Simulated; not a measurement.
# Timings for In2Ga3: PBE, MP2 and more

In2Ga3 has 5 atoms, and is taken here as neutral and with spin multiplicity 2. A run at the MP2/def2-TZVP level (244 basis functions) finished in 37 s, on 4 threads of an Arm Neoverse V1, building on an earlier run. Every run below took under five minutes.

Neighbour distances: In–Ga 2.76 to 2.78 Å, Ga–Ga 2.47 Å. Single points, computed with an electronic-structure code. Settings: def2-TZVP (244 functions); unrestricted; no search from other starts; core potential; started from an earlier run. Hardware for each run: 4 threads of an Arm Neoverse V1.

| Method | Energy (hartree) | Correlation energy (hartree) | Dipole (D) | Wall time | Notes |
| --- | --- | --- | --- | --- | --- |
| PBE-D4 | −6154.07295 | – | 0.80 | 13 s | also forces |
| r²SCAN-D4 | −6155.01627 | – | – | 33 s |  |
| HSE06-D4 | −6154.15613 | – | – | 26 s |  |
| PBE0-D4 | −6154.15710 | – | – | 26 s |  |
| PBE-QIDH | −6152.69942 | – | – | 79 s | 35 frozen orbitals |
| MP2 | −6149.38576 | −1.19394 | – | 37 s | 35 frozen orbitals |

No ratio to PBE-D4 is drawn for the higher levels, since the runs differ in settings. ⟨S²⟩ of the unrestricted determinant reaches 1.90, against 0.75 for a pure spin state.

The MP2 run was launched with `dft run in.yaml --threads 4 --pin off --events-out ev --progress --plain --max-ram 4787MiB`.

Times are wall-clock times, each measured once on a host shared with other jobs, which makes it rough. The times of the program are those of a development build of December 2026. The results hold for the settings shown, and need not be converged.
